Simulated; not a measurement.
C4H5B at 2 levels of theory: results, times and hardware

C4H5B (SMILES B=C=C=CC) has 10 atoms, and is taken here as neutral and with spin multiplicity 1. A run at the r²SCAN-D4/def2-SVP level (95 basis functions) took 2.6 s, on 2 threads of an Intel Xeon at 2.5 GHz (Skylake/Cascade Lake).

Neighbour distances: C–C 1.28 to 1.50 Å, B–C 1.37 Å, C–H 1.08 to 1.09 Å, B–H 1.14 Å. Single points, run with an electronic-structure code. Each one ran with 2 threads of an Intel Xeon at 2.5 GHz (Skylake/Cascade Lake).

Method     Basis                    Energy (hartree)  Wall time  Notes
r²SCAN-D4  def2-SVP (95 functions)  −179.91105        2.6 s      no search from other starts
HF         STO-3G (30 functions)    −176.71671        0.31 s

No cost ratio is given, since the runs differ in settings.

The r²SCAN-D4/def2-SVP run was launched with:
    dft run input.yaml --threads 2 --pin off --max-ram 4350MiB --events-out events.jsonl --progress --plain --runs-dir runs

Times are wall-clock times, each measured once on a shared host, where other jobs can slow it. The times of the program are those of a development build of December 2026. Unless noted, its times include a search for a lower state from other starts. The results hold for the settings shown, and need not be converged.
